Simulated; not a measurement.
# CH4GeSn at 2 levels of theory: results, times and hardware

CH4GeSn (SMILES [GeH3][CH]=[Sn]) has 7 atoms, and is taken here as neutral and with spin multiplicity 1. A run at the r²SCAN-D4/def2-SVP level (92 basis functions) took 1.5 s, on 2 threads of an Intel Xeon at 2.7 GHz.

Neighbour distances: Sn–C 2.02 Å, Ge–C 1.95 Å, Ge–H 1.50 Å, C–H 1.09 Å. Single points, run with an electronic-structure code. Hardware for each run: 2 threads of an Intel Xeon at 2.7 GHz.

| Method | Basis | Energy (hartree) | Wall time | Notes |
| --- | --- | --- | --- | --- |
| r²SCAN-D4 | def2-SVP (92 functions) | −2331.50108 | 1.5 s | no search from other starts; core potential |
| HF | STO-3G (54 functions) | −8054.68384 | 1.0 s |  |

No cost ratio is given, since the runs differ in settings.

The r²SCAN-D4/def2-SVP run was launched with `dft run input.yaml --threads 2 --pin off --max-ram 4350MiB --events-out events.jsonl --progress --plain --runs-dir runs`.

Times are wall-clock times, each measured once on a shared host, where other jobs can slow it. The program was a development build of December 2026, and later builds may differ in speed. Unless noted, its times include a search for a lower state from other starts. Results belong to these settings; their convergence is not shown here.
